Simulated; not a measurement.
# Timings for CH2AlO: PBE, CCSD(T) and more

CH2AlO has 5 atoms, and is taken here as neutral and with spin multiplicity 2. A run at the CCSD(T)/def2-TZVPP level (132 basis functions) took 27 s, on 2 threads of an Arm Neoverse V2.

Neighbour distances include: Al–O 2.00 Å, Al–C 1.94 Å, C–O 1.25 Å, Al–H 1.60 Å. Single points, computed with an electronic-structure code. Settings: def2-TZVPP (132 functions); unrestricted. Each run used 2 threads of an Arm Neoverse V2.

| Method | Energy (hartree) | Correlation energy (hartree) | Wall time | Notes |
| --- | --- | --- | --- | --- |
| PBE-D4 | −356.67363 | – | 2.1 s |  |
| r²SCAN-D4 | −356.84962 | – | 6.0 s |  |
| B3LYP-D4 | −356.96398 | – | 2.4 s |  |
| PBE0-D4 | −356.69317 | – | 2.9 s |  |
| ωB97M-V | −356.87774 | – | 8.0 s |  |
| CCSD(T) | −356.28238 | −0.47975 | 27 s | 7 frozen orbitals |

No ratio to PBE-D4 is drawn for the higher levels, because of different settings or searches for a lower state.

Neighbour distances at the start include: Al–O 1.82 Å, Al–C 1.94 Å, C–O 1.31 Å, Al–H 1.55 Å. Geometry optimisations, run with an electronic-structure code. Settings: unrestricted.

| Method | Basis | Energy (hartree) | Dipole (D) | Wall time | Hardware |
| --- | --- | --- | --- | --- | --- |
| r²SCAN-D4 | def2-SVP (56 functions) | −356.62816 | 1.42 | 21 s | 2 threads, AMD EPYC 7B13 (Zen 3) |
| PBE0-D4 | def2-TZVP (111 functions) | −356.69253 | 1.43 | 34 s | 2 threads, Arm Neoverse V1 |

No cost ratio is given, since the runs differ in hardware and settings.

The CCSD(T)/def2-TZVPP run was launched with `dft run in.yaml --threads 2 --pin off --events-out ev --progress --plain --max-ram 4352MiB`.

Each time is the wall time of a single run on a host shared with other jobs, which makes it rough. The program was a development build of December 2026, and later builds may differ in speed. Unless noted, its times include a search for a lower state from other starts. The results hold for the settings shown, and need not be converged.
